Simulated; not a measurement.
# C2H7BFNO: results and run times by method

C2H7BFNO has 13 atoms, and is taken here as neutral and with spin multiplicity 1. A run at the CCSD(T)/def2-TZVPP level (284 basis functions) needed 6.0 min, on 4 threads of an Arm Neoverse V2. Every run below took under ten minutes.

Neighbour distances include: C–F 1.38 Å, C–O 1.36 Å, C–N 1.49 Å, B–N 1.69 Å. Single points, computed with an electronic-structure code. Each one ran with 4 threads of an Arm Neoverse V2.

| Method | Basis | Energy (hartree) | Correlation energy (hartree) | HOMO–LUMO gap (eV) | Dipole (D) | Wall time | Notes |
| --- | --- | --- | --- | --- | --- | --- | --- |
| LDA | def2-TZVPP (284 functions) | −332.60367 | – | 6.19 | – | 1.4 s |  |
| revPBE-D4 | def2-TZVPP (284 functions) | −335.15974 | – | 6.28 | – | 2.4 s |  |
| B97M-V | def2-TZVPP (284 functions) | −335.18158 | – | 6.87 | – | 9.0 s |  |
| r²SCAN-D4 | def2-TZVPP (284 functions) | −335.06803 | – | 7.26 | 1.87 | 5.0 s | also forces |
| HSE06-D4 | def2-TZVPP (284 functions) | −334.86186 | – | 7.73 | – | 3.1 s |  |
| PBE0-D4 | def2-TZVPP (284 functions) | −334.87927 | – | 8.50 | – | 2.8 s |  |
| ωB97X-V | def2-TZVPP (284 functions) | −335.13922 | – | 12.84 | – | 8.0 s |  |
| PBE-QIDH | def2-TZVPP (284 functions) | −334.82802 | – | – | – | 7.5 s | 6 frozen orbitals |
| MP2 | def2-TZVP (228 functions) | −334.51235 | −1.13572 | – | – | 2.9 s | 6 frozen orbitals; density fitting; also forces |
| RPA@PBE | def2-TZVPP (284 functions) | −335.14595 | −1.83061 | – | – | 7.5 s | 6 frozen orbitals |
| CCSD(T) | def2-TZVPP (284 functions) | −334.61605 | −1.23511 | – | – | 6.0 min | 6 frozen orbitals |

With matching settings and hardware, PBE-QIDH/def2-TZVPP took about 5.6 times as long as LDA/def2-TZVPP, RPA@PBE/def2-TZVPP about 5.6 times and CCSD(T)/def2-TZVPP about 270 times. No ratio to LDA/def2-TZVPP is drawn for r²SCAN-D4/def2-TZVPP or MP2/def2-TZVP, since the runs differ in settings.

The CCSD(T)/def2-TZVPP run was launched with `dft run in.yaml --threads 4 --pin off --events-out ev --progress --plain --max-ram 10444MiB`.

Each time is the wall time of a single run on a shared host, where other jobs can slow it. The times of the program are those of a development build of December 2026. Unless noted, its times include a search for a lower state from other starts. The results hold for the settings shown, and need not be converged.
